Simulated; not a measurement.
What ωB97X and ωB97 cost for CHClFN

CHClFN (SMILES N=C(F)Cl) has 5 atoms, and is taken here as neutral and with spin multiplicity 3, which need not be its ground state. A run at the ωB97/def2-TZVPD level (169 basis functions) took 22 s, on 2 threads of an Arm Neoverse V2.

Neighbour distances: C–Cl 1.82 Å, C–F 1.25 Å, C–N 1.26 Å, N–H 1.03 Å. The geometry need not be a minimum. Single point with forces, run with an electronic-structure code. Settings: x2c-TZVPPall (149 functions); unrestricted. ωB97X took 76 s on 2 threads of an Arm Neoverse V2. Result: energy −654.87827 hartree, dipole 1.61 D.

Another geometry was used too. Neighbour distances: C–Cl 1.66 Å, C–F 1.55 Å, C–N 1.27 Å, N–H 1.13 Å. The geometry need not be a minimum. Single point with forces, run with an electronic-structure code. Settings: def2-TZVPD (169 functions); unrestricted. ωB97 took 22 s on 2 threads of an Arm Neoverse V2. Result: energy −653.33692 hartree, dipole 3.23 D.

The ωB97/def2-TZVPD run was launched with:
    dft run in.yaml --threads 2 --pin off --events-out ev --progress --plain --max-ram 4352MiB

Times are wall-clock times, each measured once on a shared host, where other jobs can slow it. The program was a development build of December 2026, and later builds may differ in speed. Unless noted, its times include a search for a lower state from other starts. Results belong to these settings; their convergence is not shown here.
